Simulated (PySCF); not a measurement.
# Timings for C3H4N2O: ωB97X and PBE0

C3H4N2O (SMILES [H]N=C(C#N)OC) has 10 atoms, and is taken here as neutral and with spin multiplicity 1. A TDDFT calculation at the PBE0/def2-SVPD level (155 basis functions) finished in 14 s in PySCF, on 1 thread of an Arm Neoverse V1. Every run below took under a minute.

Neighbour distances include: C–O 1.33 to 1.42 Å, C–N 1.14 to 1.27 Å, C–C 1.44 Å, N–H 1.01 Å. TDDFT calculations with polarisability, run with PySCF 2.14.0 (with in-house routines). Settings: density fitting. Each one ran with 1 thread of an Arm Neoverse V1.

| Method | Basis | Lowest singlet excitation (eV) | HOMO–LUMO gap (eV) | Wall time | Notes |
| --- | --- | --- | --- | --- | --- |
| PBE0 | def2-SVPD (155 functions) | 5.34 | 7.06 | 14 s | 6 singlets and 2 triplets |
| ωB97X | IGLO-II (156 functions) | 5.64 | 11.67 | 11 s | 1 singlet |

No cost ratio is given, since the runs differ in settings.

Each time is the wall time of a single run on a host shared with other jobs, which makes it rough. The results hold for the settings shown, and need not be converged.
